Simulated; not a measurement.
# How long does CCSD(T) take for Au4Se?

Au4Se has 5 atoms, and is taken here as neutral and with spin multiplicity 1. A run at the CCSD(T)/def2-SVP level (160 basis functions) took 2.3 min, on 4 threads of an Intel Xeon Platinum 8488C (Sapphire Rapids), building on an earlier run. Every run below took under five minutes.

Neighbour distances: Au–Au 2.67 to 3.33 Å, Au–Se 2.42 to 2.43 Å. Single points, run with an electronic-structure code. Settings: no search from other starts; core potential; started from an earlier run. Each one ran with 4 threads of an Intel Xeon Platinum 8488C (Sapphire Rapids).

| Method | Basis | Energy (hartree) | Correlation energy (hartree) | HOMO–LUMO gap (eV) | Dipole (D) | Wall time | Notes |
| --- | --- | --- | --- | --- | --- | --- | --- |
| PBE-D4 | def2-TZVP (208 functions) | −2944.45677 | – | 0.37 | 2.54 | 2.8 s | also forces |
| r²SCAN-D4 | def2-TZVP (208 functions) | −2944.85840 | – | 0.58 | – | 4.5 s |  |
| B3LYP-D4 | def2-TZVP (208 functions) | −2944.87040 | – | 1.65 | – | 4.3 s |  |
| PBE0-D4 | def2-TZVP (208 functions) | −2944.32767 | – | 2.02 | – | 6.0 s |  |
| ωB97M-V | def2-TZVP (208 functions) | −2944.12695 | – | 5.69 | – | 11 s |  |
| PBE-QIDH | def2-TZVP (208 functions) | −2943.24365 | – | – | – | 7.5 s | 9 frozen orbitals |
| MP2 | def2-TZVP (208 functions) | −2941.12412 | −2.02865 | – | – | 5.5 s | 9 frozen orbitals |
| CCSD(T) | def2-SVP (160 functions) | −2940.41776 | −1.64950 | – | – | 2.3 min | 9 frozen orbitals |

No ratio to PBE-D4/def2-TZVP is drawn for the higher levels, since the runs differ in settings.

The CCSD(T)/def2-SVP run was launched with `dft run in.yaml --threads 4 --pin off --events-out ev --progress --plain --max-ram 4787MiB`.

Times are wall-clock times, each measured once on a shared host, where other jobs can slow it. The program was a development build of December 2026, and later builds may differ in speed. Results belong to these settings; their convergence is not shown here.
